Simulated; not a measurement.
# Timings for B2SiNH7: BLYP, CCSD(T) and more

B2SiNH7 has 11 atoms, and is taken here as neutral and with spin multiplicity 1. A run at the CCSD(T)/def2-TZVPP level (233 basis functions) finished in 8.4 min, on 2 threads of an Arm Neoverse V1. Every run below took under ten minutes.

Neighbour distances include: Si–N 1.91 Å, B–Si 2.05 to 2.15 Å, B–N 1.56 Å, B–B 1.63 Å. Single points, run with an electronic-structure code. Each run used 2 threads of an Arm Neoverse V1.

| Method | Basis | Energy (hartree) | Correlation energy (hartree) | HOMO–LUMO gap (eV) | Dipole (D) | Wall time | Notes |
| --- | --- | --- | --- | --- | --- | --- | --- |
| BLYP-D4 | def2-TZVPP (233 functions) | −398.13930 | – | 3.51 | – | 3.4 s |  |
| revPBE-D4 | def2-TZVPP (233 functions) | −398.12092 | – | 3.55 | – | 3.2 s |  |
| B97M-V | def2-TZVPP (233 functions) | −398.13106 | – | 3.92 | – | 15 s |  |
| r²SCAN-D4 | def2-TZVPP (233 functions) | −398.09558 | – | 3.94 | 4.60 | 7.5 s | also forces |
| HSE06-D4 | def2-TZVPP (233 functions) | −397.91875 | – | 4.60 | – | 4.5 s |  |
| LC-ωPBE | def2-TZVPP (233 functions) | −398.02049 | – | 9.97 | – | 4.0 s |  |
| PBE0-D4 | def2-TZVPP (233 functions) | −397.93311 | – | 5.37 | – | 4.2 s |  |
| B2PLYP | def2-TZVPP (233 functions) | −397.95888 | – | – | – | 8.5 s | 8 frozen orbitals |
| MP2 | def2-QZVPP (451 functions) | −397.46605 | −0.61251 | – | – | 34 s | 8 frozen orbitals |
| RPA@PBE | def2-TZVPP (233 functions) | −397.81023 | −1.01642 | – | – | 7.5 s | 8 frozen orbitals |
| CCSD(T) | def2-TZVPP (233 functions) | −397.48704 | −0.64758 | – | – | 8.4 min | 8 frozen orbitals |

With matching settings and hardware, B2PLYP/def2-TZVPP took about 2.5 times as long as BLYP-D4/def2-TZVPP, RPA@PBE/def2-TZVPP about 2.2 times and CCSD(T)/def2-TZVPP about 150 times. No ratio to BLYP-D4/def2-TZVPP is drawn for r²SCAN-D4/def2-TZVPP or MP2/def2-QZVPP, since the runs differ in settings.

The CCSD(T)/def2-TZVPP run was launched with `dft run in.yaml --threads 2 --pin off --events-out ev --progress --plain --max-ram 4352MiB`.

Each time is the wall time of a single run on a host shared with other jobs, which makes it rough. The program was a development build of December 2026, and later builds may differ in speed. Unless noted, its times include a search for a lower state from other starts. Results belong to these settings; their convergence is not shown here.
